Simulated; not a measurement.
# How long does r²SCAN take for InBPNH2?

InBPNH2 has 6 atoms, and is taken here as neutral and with spin multiplicity 1. A run at the r²SCAN-D4/def2-SVP level (82 basis functions) took 1.7 s, on 2 threads of an AMD EPYC 7R43 (Zen 3). Every run below took under ten seconds.

Neighbour distances include: In–P 2.65 Å, In–N 2.61 Å, P–N 1.72 Å, B–N 1.26 Å. Single points, computed with an electronic-structure code. Each run used 2 threads of an AMD EPYC 7R43 (Zen 3).

| Method | Basis | Energy (hartree) | HOMO–LUMO gap (eV) | Wall time | Notes |
| --- | --- | --- | --- | --- | --- |
| r²SCAN-D4 | def2-SVP (82 functions) | −612.13910 | 2.50 | 1.7 s | no search from other starts; core potential |
| HF | STO-3G (48 functions) | −6099.04445 | – | 0.67 s |  |

No ratio is drawn from the two times, since the runs differ in settings.

The r²SCAN-D4/def2-SVP run was launched with `dft run input.yaml --threads 2 --pin off --max-ram 4350MiB --events-out events.jsonl --progress --plain --runs-dir runs`.

Times are wall-clock times, each measured once on a host shared with other jobs, which makes it rough. The program was a development build of December 2026, and later builds may differ in speed. Unless noted, its times include a search for a lower state from other starts. Results belong to these settings; their convergence is not shown here.
